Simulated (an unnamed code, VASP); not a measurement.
# W12 at 2 levels of theory: results, times and hardware

The system is a slab of composition W12. A run at the r²SCAN+rVV10 level (12 atoms, 14×6×1 k mesh) needed 5.0 min in the unnamed code, on 4 threads of an Arm Neoverse V1.

Starting cell: 12 atoms, edges of 4.503, 4.503 and 25.111 Å, angles of 90°, 90° and 120°. Relaxation of the atoms, run with VASP 6.6.1. Settings: plane waves to 520 eV with PAW (W_sv); a 10×10×1 k mesh; no spin polarisation; PBE with 8 MPI ranks on an AMD EPYC 9R45 (Zen 5). Result: no gap.

Another structure of this composition: 12 atoms, edges of 2.857, 8.082 and 27.148 Å, angles of 90°. Single point with forces and fields on a grid, computed with the unnamed code. Settings: plane waves to 500 eV with PAW (an earlier set); a 14×6×1 k mesh; no spin polarisation. r²SCAN+rVV10 took 5.0 min on 4 threads of an Arm Neoverse V1. Result: no gap, largest force 1.053 eV/Å.

The forces show that the atoms are well away from equilibrium.

The r²SCAN+rVV10 run was launched with `dft run input.yaml --threads 4 --pin off --max-ram 12288MiB --backend cpu --events-out ev --progress --plain --runs-dir out`.

Each time is the wall time of a single run on a shared host, where other jobs can slow it. The times of the unnamed code are those of a development build of December 2026. The results hold for the settings shown, and need not be converged.
